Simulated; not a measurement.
# What PBE and CCSD(T) cost for Ge2H

Ge2H has 3 atoms, and is taken here as neutral and with spin multiplicity 4, which need not be its ground state. A run at the CCSD(T)/def2-QZVPP level (208 basis functions) finished in 5.6 min, on 1 thread of an Intel Xeon 6975P-C (Granite Rapids). Every run below took under ten minutes.

Neighbour distances: Ge–Ge 2.46 Å, Ge–H 1.59 Å. Single points, run with an electronic-structure code.

| Method | Basis | Energy (hartree) | Correlation energy (hartree) | Dipole (D) | Wall time | Hardware | Notes |
| --- | --- | --- | --- | --- | --- | --- | --- |
| PBE | cc-pVDZ (59 functions) | −4153.83090 | – | – | 3.2 s | 1 thread, Arm Neoverse V2 | unrestricted |
| revPBE | cc-pVDZ (59 functions) | −4154.14632 | – | – | 3.4 s | 1 thread, Arm Neoverse V2 | unrestricted |
| r²SCAN | cc-pVDZ (59 functions) | −4154.43324 | – | 0.38 | 9.5 s | 1 thread, Arm Neoverse V2 | unrestricted; also forces |
| HF | cc-pVDZ (59 functions) | −4151.19110 | – | – | 3.8 s | 1 thread, Arm Neoverse V2 | unrestricted |
| B3LYP | cc-pVDZ (59 functions) | −4154.55185 | – | – | 2.7 s | 1 thread, Arm Neoverse V2 | unrestricted |
| PBE0 | cc-pVDZ (59 functions) | −4153.93409 | – | 0.33 | 3.6 s | 1 thread, Arm Neoverse V2 | unrestricted; also forces |
| ωB97M-V | cc-pVDZ (59 functions) | −4154.22254 | – | 0.29 | 16 s | 1 thread, Arm Neoverse V2 | unrestricted; also forces |
| PBE-QIDH | cc-pVDZ (59 functions) | −4153.15053 | – | – | 4.6 s | 1 thread, Arm Neoverse V2 | 28 frozen orbitals; unrestricted |
| MP2 | def2-mTZVP (75 functions) | −4151.36735 | −0.12758 | – | 12 s | 1 thread, Arm Neoverse V2 | 28 frozen orbitals; restricted open-shell; also forces |
| RPA@PBE | cc-pVDZ (59 functions) | −4151.42092 | −0.26294 | – | 6.0 s | 1 thread, Arm Neoverse V2 | 28 frozen orbitals; unrestricted |
| MRCISD+Q(7,5) | 6-31G (60 functions) | −4150.66330 | – | – | 2.4 s | 1 thread, Arm Neoverse V2 | frozen core; restricted open-shell; no search from other starts |
| CCSD(T) | def2-TZVPP (110 functions) | −4151.44597 | −0.19821 | – | 39 s | 1 thread, AMD EPYC 7R13 (Zen 3) | 28 frozen orbitals; restricted open-shell |
| CCSD(T) | def2-QZVPP (208 functions) | −4151.53841 | −0.20707 | – | 5.6 min | 1 thread, Intel Xeon 6975P-C (Granite Rapids) | 28 frozen orbitals; restricted open-shell |
| CCSDT(Q) | cc-pVDZ (59 functions) | −4151.35551 | −0.16441 | – | 25 s | 1 thread, Arm Neoverse V2 | 28 frozen orbitals; unrestricted |

No ratio to PBE/cc-pVDZ is drawn for the higher levels, because of different hardware or settings or searches for a lower state.

The CCSD(T)/def2-QZVPP run was launched with `dft run in.yaml --threads 1 --pin off --events-out ev --progress --plain --max-ram 2393MiB`.

Times are wall-clock times, each measured once on a host shared with other jobs, which makes it rough. The program was a development build of December 2026, and later builds may differ in speed. Unless noted, its times include a search for a lower state from other starts. Results belong to these settings; their convergence is not shown here.
